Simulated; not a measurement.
# GaH5S: results and run times by method

GaH5S has 7 atoms, and is taken here as neutral and with spin multiplicity 1. A run at the CCSD(T)/def2-TZVPP level (160 basis functions) took 20 s, on 2 threads of an Intel Xeon Platinum 8259CL (Cascade Lake). Every run below took under a minute.

Neighbour distances: Ga–S 2.20 Å, Ga–H 1.56 Å, S–H 1.34 Å, H–H 0.75 Å. No bond of normal length joins GaH3S and H2, which come within 2.73 Å. Single points, computed with an electronic-structure code. Hardware for each run: 2 threads of an Intel Xeon Platinum 8259CL (Cascade Lake).

| Method | Basis | Energy (hartree) | Correlation energy (hartree) | HOMO–LUMO gap (eV) | Wall time | Notes |
| --- | --- | --- | --- | --- | --- | --- |
| BLYP-D4 | def2-TZVPP (160 functions) | −2326.12195 | – | – | 1.6 s |  |
| PBE-D4 | def2-TZVPP (160 functions) | −2325.58373 | – | – | 1.8 s |  |
| B97M-V | def2-TZVPP (160 functions) | −2325.59078 | – | – | 7.0 s |  |
| r²SCAN-D4 | def2-TZVPP (160 functions) | −2326.01741 | – | – | 2.7 s |  |
| HF | STO-3G (32 functions) | −2296.92159 | – | – | 0.20 s |  |
| B3LYP-D4 | def2-TZVPP (160 functions) | −2326.14271 | – | – | 2.3 s |  |
| PBE0-D4 | def2-TZVPP (160 functions) | −2325.66074 | – | 6.46 | 2.5 s |  |
| ωB97M-V | def2-TZVPP (160 functions) | −2325.90897 | – | – | 7.0 s |  |
| PBE-QIDH | def2-TZVPP (160 functions) | −2325.23688 | – | – | 3.7 s | 14 frozen orbitals |
| MP2 | def2-QZVPP (309 functions) | −2324.46089 | −0.71166 | – | 15 s | 14 frozen orbitals |
| RPA@PBE | def2-TZVPP (160 functions) | −2324.42151 | −0.77118 | – | 2.9 s | 14 frozen orbitals |
| CCSD(T) | def2-TZVPP (160 functions) | −2324.19310 | −0.49647 | – | 20 s | 14 frozen orbitals |

On like hardware and at like settings, PBE-QIDH/def2-TZVPP took about 2.1 times as long as PBE-D4/def2-TZVPP, RPA@PBE/def2-TZVPP about 1.6 times and CCSD(T)/def2-TZVPP about 11 times. No ratio to PBE-D4/def2-TZVPP is drawn for MP2/def2-QZVPP, since the runs differ in settings.

The CCSD(T)/def2-TZVPP run was launched with `dft run in.yaml --threads 2 --pin off --events-out ev --progress --plain --max-ram 4352MiB`.

Each time is the wall time of a single run on a host shared with other jobs, which makes it rough. The program was a development build of December 2026, and later builds may differ in speed. Unless noted, its times include a search for a lower state from other starts. The results hold for the settings shown, and need not be converged.
